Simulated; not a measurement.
# C9H20 at 11 levels of theory: results, times and hardware

C9H20 (SMILES CCC(C)(C)C(C)(C)C) has 29 atoms, and is taken here as neutral and with spin multiplicity 1. A run at the CCSD(T)/def2-TZVPP level (559 basis functions) needed 2.1 min, on one NVIDIA H100 GPU and 4 threads of an AMD EPYC 7R13 (Zen 3). Every run below took under five minutes.

Neighbour distances: C–C 1.52 to 1.57 Å, C–H 1.09 Å. Single points, computed with an electronic-structure code. Each run used one NVIDIA H100 GPU and 4 threads of an AMD EPYC 7R13 (Zen 3).

| Method | Basis | Energy (hartree) | Correlation energy (hartree) | HOMO–LUMO gap (eV) | Dipole (D) | Wall time | Notes |
| --- | --- | --- | --- | --- | --- | --- | --- |
| LDA | def2-TZVPP (559 functions) | −351.75382 | – | 7.08 | – | 6.0 s |  |
| BLYP-D4 | def2-TZVPP (559 functions) | −354.95649 | – | 7.12 | – | 3.4 s |  |
| B97M-V | def2-TZVPP (559 functions) | −355.16117 | – | 7.65 | – | 6.0 s |  |
| r²SCAN-D4 | def2-TZVPP (559 functions) | −354.92032 | – | 8.07 | 0.07 | 7.5 s | also forces |
| HSE06-D4 | def2-TZVPP (559 functions) | −354.69181 | – | 8.50 | – | 11 s |  |
| PBE0-D4 | def2-TZVPP (559 functions) | −354.71726 | – | 9.26 | – | 5.5 s |  |
| r²SCAN0-D4 | def2-TZVPP (559 functions) | −354.89954 | – | 9.83 | – | 7.5 s |  |
| PBE-QIDH | def2-TZVPP (559 functions) | −354.65937 | – | – | – | 9.5 s | 9 frozen orbitals |
| MP2 | def2-QZVPP (1113 functions) | −354.30824 | −1.71343 | – | – | 23 s | 9 frozen orbitals |
| RPA@PBE | def2-TZVPP (559 functions) | −355.20762 | −2.71421 | – | – | 6.5 s | 9 frozen orbitals |
| CCSD(T) | def2-TZVPP (559 functions) | −354.35888 | −1.78058 | – | – | 2.1 min | 9 frozen orbitals |

No ratio to LDA/def2-TZVPP is drawn for the higher levels, because of different settings or a GPU on a shared host.

The CCSD(T)/def2-TZVPP run was launched with `dft run in.yaml --threads 4 --pin off --events-out ev --progress --plain --max-ram 66560MiB --backend cuda --devices 0, --max-vram 37GiB`.

Times are wall-clock times, each measured once on a shared host, where other jobs can slow it. Other jobs may have used the GPU too. The program was a development build of December 2026, and later builds may differ in speed. Unless noted, its times include a search for a lower state from other starts. The results hold for the settings shown, and need not be converged.
